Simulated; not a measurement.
# What r²SCAN and CCSD(T) cost for CH7NOSSi2

CH7NOSSi2 (SMILES O=C[SiH2]N[SiH2]S) has 13 atoms, and is taken here as neutral and with spin multiplicity 1. A run at the CCSD(T)/def2-SVP level (131 basis functions) finished in 7.8 s, on 2 threads of an Intel Xeon 6975P-C (Granite Rapids). Every run below took under ten seconds.

Neighbour distances include: Si–S 2.18 Å, Si–N 1.74 to 1.77 Å, Si–C 1.94 Å, C–O 1.22 Å. Single points, run with an electronic-structure code. Each one ran with 2 threads of an Intel Xeon 6975P-C (Granite Rapids).

| Method | Basis | Energy (hartree) | Correlation energy (hartree) | Wall time | Notes |
| --- | --- | --- | --- | --- | --- |
| MP2 | def2-TZVPP (317 functions) | −1147.84167 | −1.01957 | 7.5 s | 18 frozen orbitals |
| CCSD(T) | def2-SVP (131 functions) | −1147.16605 | −0.89620 | 7.8 s | 18 frozen orbitals |

No ratio is drawn from the two times, since the runs differ in settings.

Another geometry was used too. Neighbour distances include: Si–S 2.18 Å, Si–N 1.71 to 1.75 Å, Si–C 1.91 Å, C–O 1.21 Å. Single point, run with an electronic-structure code. Settings: def2-SVP (131 functions); no search from other starts. r²SCAN-D4 took 1.5 s on 2 threads of an Intel Xeon 6975P-C (Granite Rapids). Result: energy −1148.90944 hartree, HOMO–LUMO gap 2.85 eV.

The CCSD(T)/def2-SVP run was launched with `dft run input.yaml --threads 2 --pin off --max-ram 5220MiB --events-out events.jsonl --progress --plain --runs-dir runs`.

Each time is the wall time of a single run on a host shared with other jobs, which makes it rough. The program was a development build of December 2026, and later builds may differ in speed. Unless noted, its times include a search for a lower state from other starts. Results belong to these settings; their convergence is not shown here.
